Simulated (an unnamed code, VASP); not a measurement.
# Timings for WMoSe2S2: PBE, HSE06 and more

The system is an interface cell of composition WMoSe2S2. A run at the HSE06 level (6 atoms, 6×6×1 k mesh) took 25 s in the unnamed code, on 4 threads of an Intel Xeon 6975P-C (Granite Rapids).

Cell: 6 atoms, edges of 3.280, 3.280 and 25.545 Å, angles of 90°, 90° and 120°. Single points, computed with the unnamed code. Settings: no spin polarisation. Each one ran with 4 threads of an Intel Xeon 6975P-C (Granite Rapids).

| Method | Basis | k mesh | Gap (eV) | Wall time | Notes |
| --- | --- | --- | --- | --- | --- |
| PBE | PAW, 420 eV | 12×12×1 | 0.39 | 3.0 s |  |
| r²SCAN | PAW, 500 eV | 12×12×1 | 0.44 | 7.5 s | also fields on a grid |
| HSE06 | PAW, 420 eV | 6×6×1 | 0.73 | 25 s |  |

No ratio to PBE is drawn for r²SCAN or HSE06, since the runs differ in settings.

Another structure of this composition: 6 atoms, edges of 3.160, 3.160 and 25.545 Å, angles of 90°, 90° and 120°. Single points with forces and stress, computed with VASP 6.6.1. Settings: no spin polarisation.

| Method | Basis | k mesh | Gap (eV) | Largest force (eV/Å) | Notes |
| --- | --- | --- | --- | --- | --- |
| PBE | PAW (Mo_sv, S, Se, W_sv), 400 eV | 12×12×1 | 0.96 | 0.190 | also fields on a grid |
| r²SCAN | PAW (Mo_sv, S, Se, W_sv), 440 eV | 12×12×1 | 1.04 | 0.349 |  |
| HSE06 | PAW (Mo_sv, S, Se, W_sv), 400 eV | 6×6×1 | 1.37 | 0.655 |  |

The HSE06 (unnamed code) run was launched with `dft run input.yaml --threads 4 --pin off --max-ram 11264MiB --backend cpu --events-out ev --progress --plain --runs-dir out`.

Each time is the wall time of a single run on a shared host, where other jobs can slow it. The unnamed code was a development build of December 2026, and later builds may differ in speed. Gaps lie between the cell's highest filled and lowest empty level on the k mesh. Results belong to these settings; their convergence is not shown here.
